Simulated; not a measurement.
# C2H2O2S at 11 levels of theory: results, times and hardware

C2H2O2S (SMILES C#C.O=S=O) has 7 atoms, and is taken here as neutral and with spin multiplicity 1. A run at the CCSD(T)/def2-TZVPPD level (239 basis functions) took 68 s, on 4 threads of an Intel Xeon Platinum 8124M. Every run below took under five minutes.

Neighbour distances: S–O 1.43 Å, C–C 1.20 Å, C–H 1.07 Å. No bond of normal length joins C2H2 and SO2, which come within 3.23 Å. Single points, run with an electronic-structure code. Each run used 4 threads of an Intel Xeon Platinum 8124M.

| Method | Basis | Energy (hartree) | Correlation energy (hartree) | HOMO–LUMO gap (eV) | Wall time | Notes |
| --- | --- | --- | --- | --- | --- | --- |
| PBE-D4 | def2-TZVPPD (239 functions) | −625.66484 | – | – | 1.5 s |  |
| revPBE-D4 | def2-TZVPPD (239 functions) | −625.95944 | – | – | 1.6 s |  |
| B97M-V | def2-TZVPPD (239 functions) | −625.92611 | – | – | 4.3 s |  |
| r²SCAN-D4 | def2-TZVPPD (239 functions) | −625.93094 | – | – | 2.2 s |  |
| HF | STO-3G (31 functions) | −616.45805 | – | – | 0.15 s |  |
| HSE06-D4 | def2-TZVPPD (239 functions) | −625.66082 | – | – | 2.5 s |  |
| PBE0-D4 | def2-TZVPPD (239 functions) | −625.67892 | – | 5.69 | 2.3 s |  |
| ωB97M-V | def2-TZVPPD (239 functions) | −625.98815 | – | – | 6.0 s |  |
| B2PLYP | def2-TZVPPD (239 functions) | −625.79693 | – | – | 5.5 s | 9 frozen orbitals |
| MP2 | def2-QZVPPD (403 functions) | −625.22162 | −1.04075 | – | 14 s | 9 frozen orbitals |
| CCSD(T) | def2-TZVPPD (239 functions) | −625.18528 | −1.02673 | – | 68 s | 9 frozen orbitals |

With matching settings and hardware, ωB97M-V/def2-TZVPPD took about 4.0 times as long as PBE-D4/def2-TZVPPD, B2PLYP/def2-TZVPPD about 3.7 times and CCSD(T)/def2-TZVPPD about 45 times. No ratio to PBE-D4/def2-TZVPPD is drawn for MP2/def2-QZVPPD, since the runs differ in settings.

The CCSD(T)/def2-TZVPPD run was launched with `dft run in.yaml --threads 4 --pin off --events-out ev --progress --plain --max-ram 9574MiB`.

Times are wall-clock times, each measured once on a host shared with other jobs, which makes it rough. The times of the program are those of a development build of December 2026. Unless noted, its times include a search for a lower state from other starts. The results hold for the settings shown, and need not be converged.
